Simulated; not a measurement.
# What HF and PBE0 cost for InH3O2ClF

InH3O2ClF has 8 atoms, and is taken here as neutral and with spin multiplicity 1. A geometry optimisation at the PBE0-D4/def2-SVP level (101 basis functions) took 12 s, on 2 threads of an AMD EPYC 9R45 (Zen 5). Every run below took under a minute.

Neighbour distances at the start: In–Cl 2.33 Å, In–F 1.93 Å, In–O 1.98 Å, O–H 0.96 to 0.99 Å. No bond of normal length joins InHOClF and H2O, which come within 2.12 Å. Geometry optimisation, run with an electronic-structure code. Settings: def2-SVP (101 functions); core potential. PBE0-D4 took 12 s on 2 threads of an AMD EPYC 9R45 (Zen 5). Result: energy −901.79277 hartree, dipole 2.65 D.

Neighbour distances at the start: In–Cl 2.33 Å, In–F 1.92 Å, In–O 1.96 Å, O–H 0.94 to 0.97 Å. No bond of normal length joins InHOClF and H2O, which come within 2.12 Å. Geometry optimisation, computed with an electronic-structure code. Settings: def2-SVP (101 functions); core potential. HF took 18 s on 2 threads of an AMD EPYC 9R45 (Zen 5). Result: energy −899.39082 hartree, dipole 3.86 D.

The PBE0-D4 run was launched with `dft run input.yaml --threads 2 --pin off --max-ram 3072MiB --backend cpu --events-out ev --progress --plain --runs-dir out`.

Each time is the wall time of a single run on a shared host, where other jobs can slow it. The program was a development build of December 2026, and later builds may differ in speed. Unless noted, its times include a search for a lower state from other starts. Results belong to these settings; their convergence is not shown here.
